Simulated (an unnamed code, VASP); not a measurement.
# Timings for LuBi: PBE, HSE06 and more

The system is a crystal of composition LuBi. A run at the HSE06 level (2 atoms, 4×4×4 k mesh) finished in 44 min in VASP, with 1 MPI rank on an AMD EPYC (Zen 5).

Cell: 2 atoms, space group Pm-3m, edges of 3.819 Å, angles of 90°, 27.86 Å³ per atom. Single points, computed with VASP 6.6.1. Settings: a 4×4×4 k mesh; no spin polarisation.

| Method | Basis | Gap (eV) | Pressure (GPa) | Wall time | Hardware |
| --- | --- | --- | --- | --- | --- |
| PBE | PAW (Bi_d, Lu), 600 eV | none | 1.3 | 17 s | 1 MPI rank, Intel Xeon |
| r²SCAN | PAW (Bi_d, Lu), 660 eV | none | −0.1 | 53 s | 1 MPI rank, Intel Xeon Platinum 8375C (Ice Lake) |
| HF | PAW (Bi_d, Lu), 520 eV | none | 8.9 | 39 min | 1 MPI rank, Intel Xeon |
| HSE06 | PAW (Bi_d, Lu), 520 eV | none | 0.7 | 44 min | 1 MPI rank, AMD EPYC (Zen 5) |
| PBE0 | PAW (Bi_d, Lu), 520 eV | none | 0.1 | 35 min | 1 MPI rank, Intel Xeon |

On like hardware and at like settings, PBE0 took about 0.89 times as long as HF. A ratio under one can come from fewer iterations or a quieter host. No ratio to HF is drawn for HSE06, since the runs differ in hardware. The times of r²SCAN, HF, HSE06 and PBE0 include a first step with PBE, which took 17 s, 9.3 s, 10 s and 11 s.

The cell is the same as above. Single points with forces and stress, computed with the unnamed code. Settings: no spin polarisation.

| Method | Basis | k mesh | Gap (eV) | Pressure (GPa) | Hardware | Notes |
| --- | --- | --- | --- | --- | --- | --- |
| PBE | PAW, 420 eV | 4×4×4 | none | 0.8 | 4 threads, Arm Neoverse N1 | also fields on a grid |
| r²SCAN | PAW, 500 eV | 6×6×6 | none | 0.0 | 2 threads, Arm Neoverse V1 | also bands on a path |
| HSE06 | PAW, 420 eV | 4×4×4 | none | 0.4 | 2 threads, Arm Neoverse V1 |  |

No ratio to PBE is drawn for r²SCAN or HSE06, since the runs differ in hardware and settings.

Starting cell: 2 atoms, space group Pm-3m, edges of 3.839 Å, angles of 90°, 28.29 Å³ per atom. Relaxation of cell and atoms, run with VASP 6.6.1. Settings: plane waves to 660 eV with PAW (Bi_d, Lu); a 6×6×6 k mesh; no spin polarisation. r²SCAN took 6.9 min with 1 MPI rank on an Intel Xeon. Result: relaxed volume 27.96 Å³/atom, no gap.

The time of r²SCAN includes a first relaxation with PBE, which took 3.0 min.

Each step of the HSE06 (VASP) run was launched with `mpirun -np 1 vasp_std > vasp.out`.

Each time is the wall time of a single run on a shared host, where other jobs can slow it. The unnamed code was a development build of December 2026. Results belong to these settings; their convergence is not shown here.
